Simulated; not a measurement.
# Timings for LiAlHOF: PBE, CCSD(T) and more

LiAlHOF has 5 atoms, and is taken here as neutral and with spin multiplicity 1. A run at the CCSD(T)/def2-TZVPP level (137 basis functions) needed 16 s, on 2 threads of an Arm Neoverse V1. Every run below took under a minute.

Neighbour distances: Al–F 1.68 Å, Al–O 1.72 Å, Li–Al 2.60 Å, O–H 0.96 Å. Single points, computed with an electronic-structure code. Settings: def2-TZVPP (137 functions). Each run used 2 threads of an Arm Neoverse V1.

| Method | Energy (hartree) | Correlation energy (hartree) | HOMO–LUMO gap (eV) | Wall time | Notes |
| --- | --- | --- | --- | --- | --- |
| PBE-D4 | −425.50625 | – | – | 1.4 s |  |
| r²SCAN-D4 | −425.72800 | – | – | 3.3 s |  |
| B3LYP-D4 | −425.87414 | – | – | 1.9 s |  |
| PBE0-D4 | −425.52932 | – | 4.17 | 1.8 s |  |
| ωB97M-V | −425.77129 | – | – | 6.5 s |  |
| CCSD(T) | −425.11332 | −0.63919 | – | 16 s | 7 frozen orbitals |

At the same numerical settings on the same kind of machine, r²SCAN-D4 took about 2.4 times as long as PBE-D4, ωB97M-V about 4.8 times and CCSD(T) about 11 times.

The CCSD(T) run was launched with `dft run in.yaml --threads 2 --pin off --events-out ev --progress --plain --max-ram 4352MiB`.

Times are wall-clock times, each measured once on a shared host, where other jobs can slow it. The program was a development build of December 2026, and later builds may differ in speed. Unless noted, its times include a search for a lower state from other starts. Results belong to these settings; their convergence is not shown here.
